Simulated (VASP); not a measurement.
# The cost of calculations on BePt

The system is a periodic cell of composition BePt. A run at the r²SCAN level (2 atoms, 19×19×11 k mesh) needed 24 min in VASP, with 1 MPI rank on an AMD EPYC (Zen 5).

Cell: 2 atoms, edges of 2.383, 2.383 and 3.908 Å, angles of 90°, 90° and 109.5°, 10.46 Å³ per atom. Single points with forces and stress, run with VASP 6.6.1. Settings: no spin polarisation.
- LDA (plane waves to 600 eV with PAW (Be, Pt); 8×8×5 mesh): 19 s with 1 MPI rank on an Intel Xeon; no gap, pressure 61.5 GPa, largest force 0.208 eV/Å
- r²SCAN (plane waves to 660 eV with PAW (Be, Pt); 19×19×11 mesh; also fields on a grid): 24 min with 1 MPI rank on an AMD EPYC (Zen 5); no gap, pressure 71.3 GPa, largest force 0.230 eV/Å

No ratio is drawn from the two times, since the runs differ in hardware and settings. The time of r²SCAN includes a first step with PBE, which took 5.4 min.

Each step of the r²SCAN run was launched with `mpirun -np 1 vasp_std > vasp.out`.

Times are wall-clock times, each measured once on a host shared with other jobs, which makes it rough. Results belong to these settings; their convergence is not shown here.
